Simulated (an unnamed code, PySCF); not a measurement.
# What LDA and CCSD(T) cost for C4H10O2

C4H10O2 (SMILES COC(C)OC) has 16 atoms, and is taken here as neutral and with spin multiplicity 1. A run at the CCSD(T)/def2-TZVPP level (326 basis functions) needed 12 s in the unnamed code, on one NVIDIA H100 GPU and 2 threads of an AMD EPYC 7R13 (Zen 3).

Neighbour distances: C–O 1.38 to 1.41 Å, C–C 1.51 Å, C–H 1.09 to 1.11 Å. Single points, computed with the unnamed code. Each run used one NVIDIA H100 GPU and 2 threads of an AMD EPYC 7R13 (Zen 3).

| Method | Basis | Energy (hartree) | Correlation energy (hartree) | HOMO–LUMO gap (eV) | Dipole (D) | Wall time | Notes |
| --- | --- | --- | --- | --- | --- | --- | --- |
| LDA | def2-TZVPP (326 functions) | −306.42157 | – | 6.31 | – | 3.4 s |  |
| BLYP-D4 | def2-TZVPP (326 functions) | −308.89774 | – | 6.31 | – | 3.6 s |  |
| B97M-V | def2-TZVPP (326 functions) | −308.95095 | – | 7.03 | – | 5.5 s |  |
| r²SCAN-D4 | def2-TZVPP (326 functions) | −308.82211 | – | 7.39 | 1.71 | 4.4 s | also forces |
| HSE06-D4 | def2-TZVPP (326 functions) | −308.62877 | – | 8.00 | – | 4.4 s |  |
| PBE0-D4 | def2-TZVPP (326 functions) | −308.64612 | – | 8.78 | – | 3.9 s |  |
| r²SCAN0-D4 | def2-TZVPP (326 functions) | −308.78678 | – | 9.48 | – | 4.6 s |  |
| PBE-QIDH | def2-TZVPP (326 functions) | −308.59655 | – | – | – | 4.3 s | 6 frozen orbitals |
| MP2 | def2-QZVPP (642 functions) | −308.39102 | −1.25552 | – | – | 6.5 s | 6 frozen orbitals |
| RPA@PBE | def2-TZVPP (326 functions) | −308.96050 | −1.90667 | – | – | 3.4 s | 6 frozen orbitals |
| CCSD(T) | def2-TZVPP (326 functions) | −308.38994 | −1.26905 | – | – | 12 s | 6 frozen orbitals |

No ratio to LDA/def2-TZVPP is drawn for the higher levels, because of different settings or a GPU on a shared host.

Neighbour distances: C–O 1.38 to 1.41 Å, C–C 1.51 Å, C–H 1.09 to 1.11 Å. Single points with forces, run with PySCF 2.14.0. Hardware for each run: 1 thread of an Intel Xeon at 2.7 GHz.

| Method | Basis | Energy (hartree) | HOMO–LUMO gap (eV) | Dipole (D) |
| --- | --- | --- | --- | --- |
| BLYP | 3-21G (74 functions) | −307.03339 | 7.31 | 1.82 |
| HF | def2-SVP (134 functions) | −306.76502 | 16.27 | 2.31 |
| B3LYP | def2-SVP (134 functions) | −308.64076 | 8.57 | 1.86 |

The CCSD(T)/def2-TZVPP run was launched with `dft run in.yaml --threads 2 --pin off --events-out ev --progress --plain --max-ram 22528MiB --backend cuda --devices 0, --max-vram 18GiB`.

Each time is the wall time of a single run on a host shared with other jobs, which makes it rough. Other jobs may have used the GPU too. The unnamed code was a development build of December 2026, and later builds may differ in speed. Unless noted, its times include a search for a lower state from other starts. The results hold for the settings shown, and need not be converged.
